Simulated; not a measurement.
# How long does PBE0 take for C3H10GeSi2?

C3H10GeSi2 (SMILES CC1=[CH][GeH2][SiH2][SiH2]1) has 16 atoms, and is taken here as neutral and with spin multiplicity 3, which need not be its ground state. A run at the PBE0/def2-SVPD level (226 basis functions) needed 10 s, on 4 threads of an Intel Xeon Platinum 8488C (Sapphire Rapids). Every run below took under a minute.

Neighbour distances include: Ge–Si 2.40 Å, Ge–C 1.97 Å, Si–Si 2.35 Å, Si–C 1.91 Å. Single point, run with an electronic-structure code. Settings: def2-SVPD (226 functions); unrestricted. PBE0 took 10 s on 4 threads of an Intel Xeon Platinum 8488C (Sapphire Rapids). Result: energy −2774.99597 hartree.

Another geometry was used too. Neighbour distances include: Ge–Si 2.34 Å, Ge–C 1.96 Å, Si–Si 2.32 Å, Si–C 1.90 Å. Single point, run with an electronic-structure code. Settings: def2-SVP (160 functions); unrestricted; no search from other starts. r²SCAN-D4 took 3.3 s on 4 threads of an Intel Xeon Platinum 8488C (Sapphire Rapids). Result: energy −2775.49869 hartree.

The PBE0/def2-SVPD run was launched with `dft run input.yaml --threads 4 --pin off --max-ram 7830MiB --events-out events.jsonl --progress --plain --runs-dir runs`.

Times are wall-clock times, each measured once on a host shared with other jobs, which makes it rough. The program was a development build of December 2026, and later builds may differ in speed. Unless noted, its times include a search for a lower state from other starts. The results hold for the settings shown, and need not be converged.
